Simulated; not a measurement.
# Timings for C2H7NOSi: PBE, CCSD(T) and more

C2H7NOSi (SMILES CN1[SiH2]C1O) has 12 atoms, and is taken here as neutral and with spin multiplicity 1. A run at the CCSD(T)/def2-TZVPP level (264 basis functions) finished in 2.5 min, on 4 threads of an Arm Neoverse V2. Every run below took under five minutes.

Neighbour distances include: Si–N 1.71 Å, Si–C 1.86 Å, C–O 1.39 Å, C–N 1.44 Å. Single points, run with an electronic-structure code. Hardware for each run: 4 threads of an Arm Neoverse V2.

| Method | Basis | Energy (hartree) | Correlation energy (hartree) | HOMO–LUMO gap (eV) | Dipole (D) | Wall time | Notes |
| --- | --- | --- | --- | --- | --- | --- | --- |
| PBE-D4 | def2-TZVPP (264 functions) | −499.54640 | – | 4.36 | 1.53 | 2.1 s | also forces |
| r²SCAN-D4 | def2-TZVPP (264 functions) | −499.79793 | – | 4.85 | 1.61 | 4.1 s | also forces |
| B3LYP-D4 | def2-TZVPP (264 functions) | −499.97850 | – | 5.99 | 1.72 | 3.9 s | also forces |
| PBE0-D4 | def2-TZVPP (264 functions) | −499.58463 | – | 6.43 | – | 2.5 s |  |
| ωB97X-V | def2-TZVPP (264 functions) | −499.82736 | – | 10.72 | – | 6.5 s |  |
| B2PLYP | def2-TZVPP (264 functions) | −499.65003 | – | – | – | 4.7 s | 9 frozen orbitals |
| MP2 | def2-QZVPP (508 functions) | −499.08879 | −0.97612 | – | – | 20 s | 9 frozen orbitals |
| CCSD(T) | def2-TZVPP (264 functions) | −499.08144 | −0.98802 | – | – | 2.5 min | 9 frozen orbitals |

With matching settings and hardware, r²SCAN-D4/def2-TZVPP took about 1.9 times as long as PBE-D4/def2-TZVPP, and B3LYP-D4/def2-TZVPP about 1.8 times. No ratio to PBE-D4/def2-TZVPP is drawn for the other higher levels, since the runs differ in settings.

The CCSD(T)/def2-TZVPP run was launched with `dft run in.yaml --threads 4 --pin off --events-out ev --progress --plain --max-ram 10444MiB`.

Each time is the wall time of a single run on a host shared with other jobs, which makes it rough. The times of the program are those of a development build of December 2026. Unless noted, its times include a search for a lower state from other starts. Results belong to these settings; their convergence is not shown here.
